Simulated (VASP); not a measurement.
How long does r²SCAN take for YSe?

The system is a periodic cell of composition YSe. A run at the r²SCAN level (2 atoms, 5×6×6 shifted k mesh) needed 3.0 min in VASP, with 1 MPI rank on an Intel Xeon. Every run below took under five minutes.

Cell: 2 atoms, edges of 4.061, 3.918 and 3.954 Å, angles of 59.3°, 60° and 60.6°, 22.21 Å³ per atom. Single points with forces and stress, computed with VASP 6.6.1. Settings: a 5×6×6 shifted k mesh; no spin polarisation.

Method  Basis                   Gap (eV)  Pressure (GPa)  Largest force (eV/Å)  Wall time  Hardware
LDA     PAW (Se, Y_sv), 500 eV  none      1.7             0.753                 56 s       1 MPI rank, Intel Xeon Platinum 8481C (Sapphire Rapids)
r²SCAN  PAW (Se, Y_sv), 550 eV  none      7.7             0.824                 3.0 min    1 MPI rank, Intel Xeon

No cost ratio is given, since the runs differ in hardware and settings. The forces show that the atoms are well away from equilibrium. The time of r²SCAN includes a first step with PBE, which took 40 s.

Each step of the r²SCAN run was launched with:
    mpirun -np 1 vasp_std > vasp.out

Times are wall-clock times, each measured once on a shared host, where other jobs can slow it. Results belong to these settings; their convergence is not shown here.
